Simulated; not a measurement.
# Timings for Si48CH20O: PBE, HSE06 and more

The system is a slab of composition Si48CH20O. A run at the HSE06-D3(BJ) level (70 atoms, 1×1×1 k mesh) needed 6.4 s, on one NVIDIA H100 GPU and 4 threads of an AMD EPYC 7R13 (Zen 3).

Cell: 70 atoms, edges of 10.862, 10.862 and 23.428 Å, angles of 90°. Single points, computed with an electronic-structure code. Settings: a 1×1×1 k mesh; no spin polarisation. Hardware for each run: one NVIDIA H100 GPU and 4 threads of an AMD EPYC 7R13 (Zen 3).

| Method | Basis | Gap (eV) | Largest force (eV/Å) | Wall time | Notes |
| --- | --- | --- | --- | --- | --- |
| PBE-D3(BJ) | PAW, 420 eV | 0.47 | 0.319 | 1.6 s | also forces |
| revPBE-D3(BJ) | PAW, 420 eV | 0.49 | 0.315 | 2.0 s | also forces |
| r²SCAN+rVV10 | PAW, 500 eV | 0.60 | 0.462 | 10 s | also forces |
| HSE06-D3(BJ) | PAW, 420 eV | 0.99 | – | 6.4 s |  |

No ratio to PBE-D3(BJ) is drawn for r²SCAN+rVV10 or HSE06-D3(BJ), since the runs differ in settings. The gap is 0.52 eV wider with HSE06-D3(BJ) than with PBE-D3(BJ).

Each time is the wall time of a single run on a shared host, where other jobs can slow it. Other jobs may have used the GPU too. The program was a development build of December 2026, and later builds may differ in speed. Gaps lie between the cell's highest filled and lowest empty level on the k mesh. The results hold for the settings shown, and need not be converged.
